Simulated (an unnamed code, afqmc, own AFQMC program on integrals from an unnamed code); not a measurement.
WB at 12 levels of theory: results, times and hardware

WB has 2 atoms, and is taken here as neutral and with spin multiplicity 4, which need not be its ground state. A run at the CCSDT(Q)/def2-TZVPP level (87 basis functions) took 48 s in the unnamed code, on one NVIDIA H100 GPU and 2 threads of an AMD EPYC 7R13 (Zen 3).

Neighbour distances: W–B 1.96 Å. Single points, computed with the unnamed code. Settings: core potential.

Method    Basis                      Energy (hartree)  Correlation energy (hartree)  Wall time  Hardware                                            Notes
PBE       def2-TZVPP (87 functions)  −91.68939         –                             34 s       1 thread, AMD EPYC 7R13 (Zen 3)                     unrestricted
r²SCAN    def2-TZVPP (87 functions)  −91.71678         –                             68 s       1 thread, AMD EPYC 7R13 (Zen 3)                     unrestricted
HF        def2-TZVPP (87 functions)  −90.90344         –                             17 s       1 thread, AMD EPYC 7R13 (Zen 3)                     unrestricted
B3LYP     def2-TZVPP (87 functions)  −91.71187         –                             22 s       1 thread, AMD EPYC 7R13 (Zen 3)                     unrestricted
PBE0      def2-TZVPP (87 functions)  −91.64269         –                             17 s       1 thread, AMD EPYC 7R13 (Zen 3)                     unrestricted
ωB97M-V   def2-TZVPP (87 functions)  −91.56332         –                             83 s       1 thread, AMD EPYC 7R13 (Zen 3)                     unrestricted
B2PLYP    def2-TZVPP (87 functions)  −91.45675         –                             57 s       1 thread, AMD EPYC 7R13 (Zen 3)                     5 frozen orbitals; unrestricted
MP2       def2-SVP (46 functions)    −90.99647         −0.13288                      8.0 s      1 thread, Arm Neoverse N1                           5 frozen orbitals; unrestricted; also forces
RPA@PBE   def2-TZVPP (87 functions)  −91.25106         −0.39447                      47 s       1 thread, AMD EPYC 7R13 (Zen 3)                     5 frozen orbitals; unrestricted
CCSD(T)   def2-TZVPP (87 functions)  −91.12246         −0.28595                      1.9 min    1 thread, AMD EPYC 7R13 (Zen 3)                     5 frozen orbitals; restricted open-shell
CCSDT(Q)  def2-TZVPP (87 functions)  −91.12618         −0.28968                      48 s       1 × NVIDIA H100 + 2 threads, AMD EPYC 7R13 (Zen 3)  5 frozen orbitals; restricted open-shell

No ratio to PBE/def2-TZVPP is drawn for the higher levels, because of different hardware or settings or searches for a lower state. ⟨S²⟩ of the unrestricted determinant reaches 5.42, against 3.75 for a pure spin state. CCSDT(Q)/def2-TZVPP lies 3.72 millihartree below CCSD(T)/def2-TZVPP. The T1 diagnostic reaches 0.064, so coupled cluster is less dependable here than usual.

Another geometry was used too. Neighbour distances: W–B 1.81 Å. The geometry need not be a minimum. Single point, computed with afqmc (an in-house AFQMC program). Settings: def2-SVP (46 functions); unrestricted; 9 correlated electrons; integrals made beforehand. AFQMC/HF (phaseless, with the HF trial state; statistical error 2.55 millihartree) result: energy −91.02969 hartree.

The CCSDT(Q)/def2-TZVPP run was launched with:
    dft run in.yaml --threads 2 --pin off --events-out ev --progress --plain --max-ram 24576MiB --backend cuda --devices 0, --max-vram 18GiB

Times are wall-clock times, each measured once on a shared host, where other jobs can slow it. Other jobs may have used the GPU too. The times of the unnamed code are those of a development build of December 2026. Unless noted, its times include a search for a lower state from other starts. Results belong to these settings; their convergence is not shown here.
